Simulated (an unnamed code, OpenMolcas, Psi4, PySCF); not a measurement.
InHCl at 19 levels of theory: results, times and hardware

InHCl (SMILES [Cl][InH]) has 3 atoms, and is taken here as neutral and with spin multiplicity 4, which need not be its ground state. A run at the CCSD(T)/def2-TZVPP level (106 basis functions) took 62 s in the unnamed code, on 1 thread of an Arm Neoverse V2.

Neighbour distances: In–Cl 2.36 Å, In–H 1.77 Å. Single points, computed with the unnamed code. Settings: unrestricted.

Method    Basis                       Energy (hartree)  Correlation energy (hartree)  Wall time  Hardware                   Notes
BLYP      STO-3G (37 functions)       −6140.29195       –                             6.6 s      1 thread, Arm Neoverse V1
PBE       STO-3G (37 functions)       −6139.68407       –                             6.0 s      1 thread, Arm Neoverse V1
r²SCAN    STO-3G (37 functions)       −6140.66723       –                             20 s       1 thread, Arm Neoverse V1
HF        STO-3G (37 functions)       −6137.87707       –                             1.7 s      1 thread, Arm Neoverse V1
HSE06     STO-3G (37 functions)       −6140.07962       –                             8.1 s      1 thread, Arm Neoverse V1
PBE0      STO-3G (37 functions)       −6140.06780       –                             4.2 s      1 thread, Arm Neoverse V1
ωB97M-V   STO-3G (37 functions)       −6140.61531       –                             49 s       1 thread, Arm Neoverse V1
B2PLYP    STO-3G (37 functions)       −6139.83327       –                             4.8 s      1 thread, Arm Neoverse V1  23 frozen orbitals
MP2       STO-3G (37 functions)       −6137.89057       −0.01350                      2.2 s      1 thread, Arm Neoverse V1  23 frozen orbitals
RPA@PBE   STO-3G (37 functions)       −6137.95681       −0.12094                      11 s       1 thread, Arm Neoverse V1  23 frozen orbitals
CCSD(T)   STO-3G (37 functions)       −6137.90568       −0.02861                      2.7 s      1 thread, Arm Neoverse V1  23 frozen orbitals
CCSD(T)   def2-TZVPP (106 functions)  −649.63914        −0.46610                      62 s       1 thread, Arm Neoverse V2  9 frozen orbitals; core potential
CCSDT     STO-3G (37 functions)       −6137.90619       −0.02912                      3.3 s      1 thread, Arm Neoverse V1  23 frozen orbitals
CCSDT(Q)  STO-3G (37 functions)       −6137.90624       −0.02918                      3.9 s      1 thread, Arm Neoverse V1  23 frozen orbitals
full CI   STO-3G (37 functions)       −6137.90621       –                             3.9 s      1 thread, Arm Neoverse V1  23 frozen orbitals

No ratio to PBE/STO-3G is drawn for the higher levels, because of different hardware or settings or searches for a lower state. CCSDT(Q)/STO-3G lies 0.56 millihartree below CCSD(T)/STO-3G.

The geometry is the same as above. Single points, computed with Psi4 1.11. Settings: def2-TZVPP (106 functions); unrestricted; core potential.

Method      Energy (hartree)  Correlation energy (hartree)  Dipole (D)  Hardware                                               Notes
PBE         −650.60087        –                             0.56        1 thread, Intel Xeon Platinum 8488C (Sapphire Rapids)
r²SCAN      −650.83222        –                             0.81        1 thread, Intel Xeon Platinum 8488C (Sapphire Rapids)  also forces
HF          −649.17304        –                             3.44        1 thread, Intel Xeon at 2.6 GHz (Ice Lake)             also forces
HSE06       −650.65037        –                             0.91        1 thread, AMD EPYC 7R43 (Zen 3)
DSD-PBEP86  −650.10018        –                             –           1 thread, AMD EPYC 7R43 (Zen 3)                        9 frozen orbitals; density fitting for correlation
MP2         −649.60257        −0.42952                      –           1 thread, Intel Xeon at 2.6 GHz (Ice Lake)             9 frozen orbitals
MP3         −649.61220        −0.43916                      –           1 thread, AMD EPYC 7R43 (Zen 3)                        9 frozen orbitals
CCSD        −649.62161        −0.44856                      –           1 thread, Intel Xeon Platinum 8488C (Sapphire Rapids)  9 frozen orbitals

No ratio to PBE is drawn for the higher levels, since the runs differ in hardware or settings. MP2 gives 96 % of the correlation energy of CCSD. The T1 diagnostic reaches 0.061, so coupled cluster is less dependable here than usual.

The geometry is the same as above. Single points, computed with OpenMolcas 26.06. Settings: def2-TZVPP (106 functions); unrestricted; core potential. Each run used 1 thread of an Arm Neoverse N1.

Method  Energy (hartree)  Dipole (D)
PBE     −650.60087        0.56
r²SCAN  −650.83203        0.81
HF      −649.17304        3.44
B3LYP   −650.86810        0.56

The geometry is the same as above. Single points, computed with PySCF 2.14.0. Settings: STO-6G (37 functions); unrestricted. Each run used 1 thread of an Arm Neoverse V1.

Method   Energy (hartree)  Correlation energy (hartree)  Dipole (D)  Notes
PBE      −6173.05302       –                             1.87
r²SCAN   −6174.01515       –                             2.12
PBE0     −6173.39007       –                             2.36
B2PLYP   −6173.11988       –                             –           23 frozen orbitals
MP2      −6171.08147       −0.01294                      –           23 frozen orbitals
CISD     −6171.09452       −0.02599                      –           23 frozen orbitals
CCSD(T)  −6171.09624       −0.02771                      –           23 frozen orbitals
CCSDT    −6171.09678       −0.02826                      –           23 frozen orbitals

CCSDT lies 0.54 millihartree below CCSD(T).

The CCSD(T)/def2-TZVPP run was launched with:
    dft run in.yaml --threads 1 --pin off --max-ram 3480MiB --events-out events.jsonl --progress --plain --runs-dir runs

Times are wall-clock times, each measured once on a shared host, where other jobs can slow it. The unnamed code was a development build of December 2026, and later builds may differ in speed. Unless noted, its times include a search for a lower state from other starts. Results belong to these settings; their convergence is not shown here.
